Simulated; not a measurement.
# The cost of calculations on AlBN2

The system is a crystal of composition AlBN2. A relaxation of cell and atoms at the r²SCAN level (12 atoms, 6×6×4 k mesh) needed 3.7 min, on 2 threads of an Intel Xeon at 2.5 GHz (Skylake/Cascade Lake). Every run below took under five minutes.

Starting cell: 12 atoms, space group Amm2, edges of 5.017, 5.017 and 5.506 Å, angles of 90°, 90° and 120°, 10.00 Å³ per atom. Relaxation of cell and atoms, computed with an electronic-structure code. Settings: plane waves to 500 eV with PAW; a 6×6×4 k mesh; no spin polarisation. r²SCAN took 3.7 min on 2 threads of an Intel Xeon at 2.5 GHz (Skylake/Cascade Lake). Result: relaxed volume 10.04 Å³/atom, gap 3.76 eV.

Starting cell: 4 atoms, space group P-6m2, edges of 2.876, 2.876 and 7.178 Å, angles of 90°, 90° and 120°, 12.86 Å³ per atom. Relaxation of cell and atoms, computed with an electronic-structure code. Settings: plane waves to 420 eV with PAW; a 12×12×4 k mesh; no spin polarisation. PBE took 28 s on 1 thread of an Arm Neoverse V2. Result: relaxed volume 13.05 Å³/atom, gap 2.56 eV.

The r²SCAN run was launched with `dft run input.yaml --threads 2 --pin off --max-ram 5120MiB --backend cpu --events-out ev --progress --plain --runs-dir out`.

Times are wall-clock times, each measured once on a host shared with other jobs, which makes it rough. The times of the program are those of a development build of December 2026. Gaps are read on the k mesh, which can miss the band edges. The results hold for the settings shown, and need not be converged.
